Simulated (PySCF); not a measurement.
# How long does TPSSh take for C3H11O4Tm?

C3H11O4Tm has 19 atoms, and is taken here with a charge of −1 and with spin multiplicity 1. A run at the TPSSh level (184 basis functions) took 27 s in PySCF, on 4 threads of an Arm Neoverse V2, building on an earlier run. Every run below took under a minute.

Neighbour distances include: Tm–O 2.21 to 2.70 Å, C–O 1.35 Å, Tm–H 2.70 Å, O–H 0.97 Å. Single points with forces, computed with PySCF 2.14.0. Settings: Tm lcecp-0-SVP with ECP59, O def2-SVP, C def2-SVP, H def2-SVP (184 functions); density fitting; 13 f electrons in the core, outside the multiplicity; started from an earlier run. Each run used 4 threads of an Arm Neoverse V2.

| Method | Energy (hartree) | HOMO–LUMO gap (eV) | Wall time |
| --- | --- | --- | --- |
| PBE | −453.65962 | 3.21 | 15 s |
| TPSSh | −454.15087 | 4.33 | 27 s |

No ratio is drawn from the two times, because of a start from an earlier run.

The TPSSh run was launched with `OMP_NUM_THREADS=4 python run.py`.

Each time is the wall time of a single run on a host shared with other jobs, which makes it rough. Results belong to these settings; their convergence is not shown here.
